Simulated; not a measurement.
# C6H5FN2 at 2 levels of theory: results, times and hardware

C6H5FN2 (SMILES N=Cc1ccc(F)cn1) has 14 atoms, and is taken here as neutral and with spin multiplicity 3, which need not be its ground state. A run at the PBE0/def2-SVPD level (223 basis functions) needed 34 s, on 4 threads of an Arm Neoverse V1.

Neighbour distances include: C–F 1.34 Å, C–N 1.27 to 1.34 Å, C–C 1.39 to 1.48 Å, N–H 1.03 Å. Single point, computed with an electronic-structure code. Settings: def2-SVPD (223 functions); unrestricted. PBE0 took 34 s on 4 threads of an Arm Neoverse V1. Result: energy −440.04948 hartree.

Another geometry was used too. Neighbour distances include: C–F 1.34 Å, C–N 1.26 to 1.33 Å, C–C 1.38 to 1.46 Å, N–H 1.02 Å. Single point, computed with an electronic-structure code. Settings: def2-SVP (151 functions); unrestricted; no search from other starts. r²SCAN-D4 took 7.5 s on 4 threads of an Arm Neoverse V1. Result: energy −440.27873 hartree.

The PBE0/def2-SVPD run was launched with `dft run input.yaml --threads 4 --pin off --max-ram 7830MiB --events-out events.jsonl --progress --plain --runs-dir runs`.

Times are wall-clock times, each measured once on a host shared with other jobs, which makes it rough. The times of the program are those of a development build of December 2026. Unless noted, its times include a search for a lower state from other starts. Results belong to these settings; their convergence is not shown here.
